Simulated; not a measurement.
# MgAlBH4: results and run times by method

MgAlBH4 has 7 atoms, and is taken here as neutral and with spin multiplicity 1. A run at the CCSD(T)/def2-TZVPP level (161 basis functions) took 15 s, on 2 threads of an AMD EPYC 9R45 (Zen 5). Every run below took under a minute.

Neighbour distances include: Mg–Al 2.73 Å, Mg–B 2.27 Å, Al–H 1.58 to 1.67 Å, Mg–H 2.03 Å. Single points, run with an electronic-structure code. Settings: def2-TZVPP (161 functions). Each run used 2 threads of an AMD EPYC 9R45 (Zen 5).

| Method | Energy (hartree) | Correlation energy (hartree) | HOMO–LUMO gap (eV) | Wall time | Notes |
| --- | --- | --- | --- | --- | --- |
| PBE-D4 | −469.29627 | – | – | 1.1 s |  |
| r²SCAN-D4 | −469.52652 | – | – | 1.9 s |  |
| B3LYP-D4 | −469.66741 | – | – | 0.85 s |  |
| PBE0-D4 | −469.33906 | – | 1.84 | 1.1 s |  |
| ωB97M-V | −469.53327 | – | – | 2.8 s |  |
| CCSD(T) | −468.84173 | −0.46762 | – | 15 s | 7 frozen orbitals |

With matching settings and hardware, r²SCAN-D4 took about 1.8 times as long as PBE-D4, ωB97M-V about 2.6 times and CCSD(T) about 14 times. No ratio to PBE-D4 is drawn for B3LYP-D4, because of a very short run.

The CCSD(T) run was launched with `dft run in.yaml --threads 2 --pin off --events-out ev --progress --plain --max-ram 4352MiB`.

Each time is the wall time of a single run on a shared host, where other jobs can slow it. The program was a development build of December 2026, and later builds may differ in speed. Unless noted, its times include a search for a lower state from other starts. The results hold for the settings shown, and need not be converged.
